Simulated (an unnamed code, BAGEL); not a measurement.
# Timings for C4H7: HF and r²SCAN

C4H7 (SMILES [CH2-]C=CC) has 11 atoms, and is taken here with a charge of −1 and with spin multiplicity 3, which need not be its ground state. A run at the r²SCAN-D4/def2-SVPD level (136 basis functions) took 6.6 s in the unnamed code, on 2 threads of an Arm Neoverse V2.

Neighbour distances: C–C 1.37 to 1.50 Å, C–H 1.08 to 1.11 Å. Single point, run with the unnamed code. Settings: def2-SVPD (136 functions); unrestricted; no search from other starts. r²SCAN-D4 took 6.6 s on 2 threads of an Arm Neoverse V2. Result: energy −156.29371 hartree.

Neighbour distances: C–C 1.37 to 1.50 Å, C–H 1.08 to 1.11 Å. Single point, run with BAGEL 1.2.2. Settings: cc-pVDZ (91 functions); unrestricted; density fitting with qzvpp-jkfit. HF took 6.0 s on 1 thread of an AMD EPYC 7571. Result: energy −155.35511 hartree.

The r²SCAN-D4/def2-SVPD run was launched with `dft run input.yaml --threads 2 --pin off --max-ram 4350MiB --events-out events.jsonl --progress --plain --runs-dir runs`.

Times are wall-clock times, each measured once on a host shared with other jobs, which makes it rough. The unnamed code was a development build of December 2026, and later builds may differ in speed. The results hold for the settings shown, and need not be converged.
